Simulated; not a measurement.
CH3AlBNO at 2 levels of theory: results, times and hardware

CH3AlBNO has 8 atoms, and is taken here as neutral and with spin multiplicity 3, which need not be its ground state. A run at the r²SCAN+rVV10/def2-mTZVPP level (123 basis functions) needed 11 s, on 2 threads of an Arm Neoverse V1. Every run below took under a minute.

Neighbour distances include: Al–O 1.76 Å, Al–C 1.99 Å, Al–B 2.32 Å, C–N 1.26 Å. Single points, computed with an electronic-structure code. Settings: unrestricted. Each run used 2 threads of an Arm Neoverse V1.

Method           Basis                        Energy (hartree)  Wall time
BLYP-D3(BJ)-ATM  cc-pVTZ (196 functions)      −437.17804        6.0 s
r²SCAN+rVV10     def2-mTZVPP (123 functions)  −437.00770        11 s

No ratio is drawn from the two times, since the runs differ in settings.

The r²SCAN+rVV10/def2-mTZVPP run was launched with:
    dft run in.yaml --threads 2 --pin off --events-out ev --progress --plain --max-ram 4352MiB

Times are wall-clock times, each measured once on a shared host, where other jobs can slow it. The program was a development build of December 2026, and later builds may differ in speed. Unless noted, its times include a search for a lower state from other starts. Results belong to these settings; their convergence is not shown here.
